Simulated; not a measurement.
# C5H2ClNO: results and run times by method

C5H2ClNO (SMILES C#Cc1ocnc1Cl) has 10 atoms, and is taken here as neutral and with spin multiplicity 1. A run at the CCSD(T)/def2-SVP level (126 basis functions) finished in 37 s, on 2 threads of an Arm Neoverse V1. Every run below took under a minute.

Neighbour distances include: C–Cl 1.70 Å, C–O 1.34 to 1.37 Å, C–N 1.29 to 1.36 Å, C–C 1.21 to 1.41 Å. Single points, run with an electronic-structure code. Hardware for each run: 2 threads of an Arm Neoverse V1.

| Method | Basis | Energy (hartree) | Correlation energy (hartree) | HOMO–LUMO gap (eV) | Dipole (D) | Wall time | Notes |
| --- | --- | --- | --- | --- | --- | --- | --- |
| PBE0 | def2-SVPD (186 functions) | −780.94146 | – | 5.55 | 1.97 | 9.6 s | also forces |
| MP2 | def2-TZVPP (287 functions) | −780.72354 | −1.37364 | – | – | 14 s | 12 frozen orbitals |
| CCSD(T) | def2-SVP (126 functions) | −780.00289 | −1.18068 | – | – | 37 s | 12 frozen orbitals |

No ratio to PBE0/def2-SVPD is drawn for MP2/def2-TZVPP or CCSD(T)/def2-SVP, since the runs differ in settings.

Another geometry was used too. Neighbour distances include: C–Cl 1.69 Å, C–O 1.33 to 1.36 Å, C–N 1.29 to 1.36 Å, C–C 1.20 to 1.40 Å. Single point, run with an electronic-structure code. Settings: def2-SVP (126 functions); no search from other starts. r²SCAN-D4 took 2.0 s on 2 threads of an Intel Xeon at 2.7 GHz. Result: energy −781.22812 hartree.

The CCSD(T)/def2-SVP run was launched with `dft run input.yaml --threads 2 --pin off --max-ram 5220MiB --events-out events.jsonl --progress --plain --runs-dir runs`.

Times are wall-clock times, each measured once on a host shared with other jobs, which makes it rough. The program was a development build of December 2026, and later builds may differ in speed. Unless noted, its times include a search for a lower state from other starts. Results belong to these settings; their convergence is not shown here.
